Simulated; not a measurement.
# CH6ClNOSi2: results and run times by method

CH6ClNOSi2 (SMILES [SiH3]N=CO[SiH2]Cl) has 12 atoms, and is taken here as neutral and with spin multiplicity 1. A geometry optimisation at the B3LYP-D4/def2-SVP level (126 basis functions) took 1.9 min, on 2 threads of an Arm Neoverse V1. Every run below took under five minutes.

Neighbour distances at the start include: Si–Cl 2.07 Å, Si–O 1.68 Å, Si–N 1.78 Å, C–O 1.38 Å. Geometry optimisations, run with an electronic-structure code. Settings: def2-SVP (126 functions). Hardware for each run: 2 threads of an Arm Neoverse V1.
- B3LYP-D4: 1.9 min; energy −1210.58067 hartree, dipole 1.67 D
- BHLYP-D4: 82 s; energy −1210.42969 hartree, dipole 1.76 D

No cost ratio is given, since the runs differ in settings.

The B3LYP-D4 run was launched with `dft run input.yaml --threads 2 --pin off --max-ram 3072MiB --backend cpu --events-out ev --progress --plain --runs-dir out`.

Each time is the wall time of a single run on a shared host, where other jobs can slow it. The times of the program are those of a development build of December 2026. Unless noted, its times include a search for a lower state from other starts. The results hold for the settings shown, and need not be converged.
